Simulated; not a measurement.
# Timings for In32P33: PBEsol and HSE06

The system is a supercell of composition In32P33 with a charge of +1 per cell. A run at the HSE06 level (65 atoms, 1×1×1 shifted k mesh) finished in 49 s, on one NVIDIA H100 GPU and 4 threads of an AMD EPYC 7R13 (Zen 3).

Cell: 65 atoms, edges of 11.756 Å, angles of 90°, 25.00 Å³ per atom. Single point with forces, populations, fields on a grid and analysis of states, computed with an electronic-structure code. Settings: plane waves to 420 eV with PAW; a 1×1×1 shifted k mesh; no spin polarisation; symmetry off. HSE06 took 49 s on one NVIDIA H100 GPU and 4 threads of an AMD EPYC 7R13 (Zen 3). Result: gap 1.94 eV, largest force 0.095 eV/Å.

Starting cell: 65 atoms, edges of 11.756 Å, angles of 90°, 25.00 Å³ per atom. Its atoms' positions may differ from those above. Relaxation of the atoms, run with an electronic-structure code. Further output: populations. Settings: plane waves to 420 eV with PAW; a 1×1×1 shifted k mesh; no spin polarisation; symmetry off. PBEsol took 22 s on one NVIDIA H100 GPU and 4 threads of an AMD EPYC 7R13 (Zen 3). Result: gap 1.27 eV.

The HSE06 run was launched with `dft run in.yaml --threads 4 --pin off --max-ram 38950MiB --runs-dir r --events-out ev --progress --plain --backend cuda --devices 0, --max-vram 37GiB`.

Times are wall-clock times, each measured once on a shared host, where other jobs can slow it. Other jobs may have used the GPU too. The program was a development build of December 2026, and later builds may differ in speed. Gaps lie between the cell's highest filled and lowest empty level on the k mesh. Results belong to these settings; their convergence is not shown here.
